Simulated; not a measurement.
# Timings for MgHfN2: PBE, HSE06 and more

The system is a crystal of composition MgHfN2. A run at the HSE06 level (8 atoms, 4×4×2 k mesh) finished in 1.7 min, on one NVIDIA H100 GPU and 2 threads of an AMD EPYC 7R13 (Zen 3). Every run below took under five minutes.

Cell: 8 atoms, space group Pmmn, edges of 3.187, 4.402 and 6.379 Å, angles of 90°, 11.19 Å³ per atom. Single points with forces, stress and bands on a path, computed with an electronic-structure code. Settings: no spin polarisation.
- PBE (plane waves to 420 eV with PAW; 8×6×4 mesh): 9.9 s on 2 threads of an AMD EPYC 7R13 (Zen 3); gap 1.34 eV, pressure 3.8 GPa, largest force 0.134 eV/Å
- r²SCAN (plane waves to 500 eV with PAW; 8×6×4 mesh): 14 s on 2 threads of an AMD EPYC 7R13 (Zen 3); gap 1.74 eV, pressure 0.0 GPa, largest force 0.000 eV/Å
- HSE06 (plane waves to 420 eV with PAW; 4×4×2 mesh): 1.7 min on one NVIDIA H100 GPU and 2 threads of an AMD EPYC 7R13 (Zen 3); gap 2.35 eV, pressure −0.3 GPa, largest force 0.094 eV/Å
- PBE0 (plane waves to 420 eV with PAW; 4×4×2 mesh): 87 s on one NVIDIA H100 GPU and 2 threads of an AMD EPYC 7R13 (Zen 3); gap 3.06 eV, pressure −0.1 GPa, largest force 0.098 eV/Å

No ratio to PBE is drawn for r²SCAN, HSE06 or PBE0, since the runs differ in hardware or settings.

Starting cell: 8 atoms, space group Pmmn, edges of 3.206, 4.426 and 6.424 Å, angles of 90°, 11.39 Å³ per atom. Relaxation of cell and atoms, run with an electronic-structure code. Further output: fields on a grid. Settings: plane waves to 500 eV with PAW; an 8×6×4 k mesh; no spin polarisation. r²SCAN took 90 s on 2 threads of an AMD EPYC 7R13 (Zen 3). Result: relaxed volume 11.19 Å³/atom, gap 1.74 eV.

The r²SCAN (relaxation) run was launched with `dft run input.yaml --threads 2 --pin off --max-ram 18432MiB --backend cpu --events-out ev --progress --plain --runs-dir out`.

Each time is the wall time of a single run on a host shared with other jobs, which makes it rough. Other jobs may have used the GPU too. The times of the program are those of a development build of December 2026. Gaps are read on the k mesh, which can miss the band edges. Results belong to these settings; their convergence is not shown here.
